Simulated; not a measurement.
# LuRu: results and run times by method

The system is a crystal of composition LuRu. A relaxation of cell and atoms at the r²SCAN level (2 atoms, 16×16×16 k mesh) took 2.1 min, on 1 thread of an Arm Neoverse V2. Every run below took under five minutes.

Starting cell: 2 atoms, space group Pm-3m, edges of 3.344 Å, angles of 90°, 18.70 Å³ per atom. Relaxations of cell and atoms, run with an electronic-structure code. Settings: a 16×16×16 k mesh; no spin polarisation.
- PBE (plane waves to 420 eV with PAW): 22 s on 1 thread of an Intel Xeon 6975P-C (Granite Rapids); relaxed volume 18.61 Å³/atom, no gap
- r²SCAN (plane waves to 500 eV with PAW): 2.1 min on 1 thread of an Arm Neoverse V2; relaxed volume 18.17 Å³/atom, no gap

No ratio is drawn from the two times, since the runs differ in hardware and settings.

The r²SCAN run was launched with `dft run input.yaml --threads 1 --pin off --max-ram 2560MiB --backend cpu --events-out ev --progress --plain --runs-dir out`.

Each time is the wall time of a single run on a host shared with other jobs, which makes it rough. The program was a development build of December 2026, and later builds may differ in speed. Results belong to these settings; their convergence is not shown here.
